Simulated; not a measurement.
# How long does CCSD(T) take for C2H5ClSSi?

C2H5ClSSi (SMILES C=C[SiH](S)Cl) has 10 atoms, and is taken here as neutral and with spin multiplicity 1. A run at the CCSD(T)/def2-TZVPP level (258 basis functions) finished in 43 s, on 4 threads of an AMD EPYC 9R45 (Zen 5).

Neighbour distances include: Si–Cl 2.06 Å, Si–S 2.12 Å, Si–C 1.85 Å, C–C 1.33 Å. Single points, computed with an electronic-structure code. Each one ran with 4 threads of an AMD EPYC 9R45 (Zen 5).

| Method | Basis | Energy (hartree) | Correlation energy (hartree) | HOMO–LUMO gap (eV) | Dipole (D) | Wall time | Notes |
| --- | --- | --- | --- | --- | --- | --- | --- |
| BLYP-D4 | def2-TZVPP (258 functions) | −1227.20812 | – | 4.57 | – | 1.0 s |  |
| revPBE-D4 | def2-TZVPP (258 functions) | −1227.02310 | – | 4.63 | – | 0.90 s |  |
| B97M-V | def2-TZVPP (258 functions) | −1226.94848 | – | 5.22 | – | 3.2 s |  |
| r²SCAN-D4 | def2-TZVPP (258 functions) | −1227.10841 | – | 5.07 | 2.01 | 1.8 s | also forces |
| HSE06-D4 | def2-TZVPP (258 functions) | −1226.70943 | – | 6.03 | – | 1.6 s |  |
| PBE0-D4 | def2-TZVPP (258 functions) | −1226.73639 | – | 6.81 | – | 1.5 s |  |
| r²SCANh-D4 | def2-TZVPP (258 functions) | −1227.10070 | – | 5.89 | – | 2.1 s |  |
| B2PLYP | def2-TZVPP (258 functions) | −1226.78693 | – | – | – | 2.5 s | 17 frozen orbitals |
| MP2 | def2-QZVPP (474 functions) | −1225.65841 | −0.87366 | – | – | 9.0 s | 17 frozen orbitals |
| RPA@PBE | def2-TZVPP (258 functions) | −1226.05587 | −1.36750 | – | – | 2.1 s | 17 frozen orbitals |
| CCSD(T) | def2-TZVPP (258 functions) | −1225.65600 | −0.90762 | – | – | 43 s | 17 frozen orbitals |

On like hardware and at like settings, B2PLYP/def2-TZVPP took about 2.5 times as long as BLYP-D4/def2-TZVPP, RPA@PBE/def2-TZVPP about 2.1 times and CCSD(T)/def2-TZVPP about 43 times. No ratio to BLYP-D4/def2-TZVPP is drawn for r²SCAN-D4/def2-TZVPP or MP2/def2-QZVPP, since the runs differ in settings.

The CCSD(T)/def2-TZVPP run was launched with `dft run in.yaml --threads 4 --pin off --events-out ev --progress --plain --max-ram 10444MiB`.

Times are wall-clock times, each measured once on a shared host, where other jobs can slow it. The program was a development build of December 2026, and later builds may differ in speed. Unless noted, its times include a search for a lower state from other starts. The results hold for the settings shown, and need not be converged.
